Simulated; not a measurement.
# What r²SCAN and CCSD(T) cost for BPH2O2

BPH2O2 (SMILES O1[BH-]2O[PH+]12) has 6 atoms, and is taken here as neutral and with spin multiplicity 1. A run at the CCSD(T)/def2-TZVPP level (163 basis functions) took 25 s, on 2 threads of an Arm Neoverse V2. Every run below took under a minute.

Neighbour distances include: P–O 1.69 Å, B–P 2.15 Å, B–O 1.38 Å, P–H 1.42 Å. Single points, run with an electronic-structure code. Each one ran with 2 threads of an Arm Neoverse V2.

| Method | Basis | Energy (hartree) | Wall time | Notes |
| --- | --- | --- | --- | --- |
| r²SCAN-D4 | def2-SVP (70 functions) | −517.56559 | 0.89 s | no search from other starts |
| HF | STO-3G (26 functions) | −510.22171 | 0.08 s |  |

No ratio is drawn from the two times, since the runs differ in settings.

Another geometry was used too. Neighbour distances include: P–O 1.70 Å, B–P 2.14 Å, B–O 1.38 Å, P–H 1.44 Å. Single point, run with an electronic-structure code. Settings: def2-TZVPP (163 functions). CCSD(T) (8 frozen orbitals) took 25 s on 2 threads of an Arm Neoverse V2. Result: energy −517.24671 hartree, correlation energy −0.75264 hartree.

The CCSD(T)/def2-TZVPP run was launched with `dft run input.yaml --threads 2 --pin off --max-ram 4350MiB --events-out events.jsonl --progress --plain --runs-dir runs`.

Times are wall-clock times, each measured once on a host shared with other jobs, which makes it rough. The program was a development build of December 2026, and later builds may differ in speed. Unless noted, its times include a search for a lower state from other starts. The results hold for the settings shown, and need not be converged.
